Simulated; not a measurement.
# What PBE and r²SCAN cost for SnGeP6

The system is a crystal of composition SnGeP6. A run at the r²SCAN level (8 atoms, 6×6×8 k mesh) took 1.8 min, on 1 thread of an Intel Xeon Platinum 8259CL (Cascade Lake).

Cell: 8 atoms, space group Cm, edges of 7.062, 7.062 and 4.205 Å, angles of 100.9°, 100.9° and 60.6°, 22.27 Å³ per atom. Single points with forces and stress, computed with an electronic-structure code. Settings: a 6×6×8 k mesh; no spin polarisation. Each one ran with 1 thread of an Intel Xeon Platinum 8259CL (Cascade Lake).
- PBE (plane waves to 420 eV with PAW; also bands on a path, DOS, Bader charges and populations): 6.0 min; no gap, pressure 0.0 GPa, largest force 0.010 eV/Å
- r²SCAN (plane waves to 500 eV with PAW): 1.8 min; no gap, pressure −1.4 GPa, largest force 0.296 eV/Å

No ratio is drawn from the two times, since the runs differ in settings.

The r²SCAN run was launched with `dft run input.yaml --threads 1 --pin off --max-ram 2560MiB --backend cpu --events-out ev --progress --plain --runs-dir out`.

Each time is the wall time of a single run on a shared host, where other jobs can slow it. The program was a development build of December 2026, and later builds may differ in speed. The results hold for the settings shown, and need not be converged.
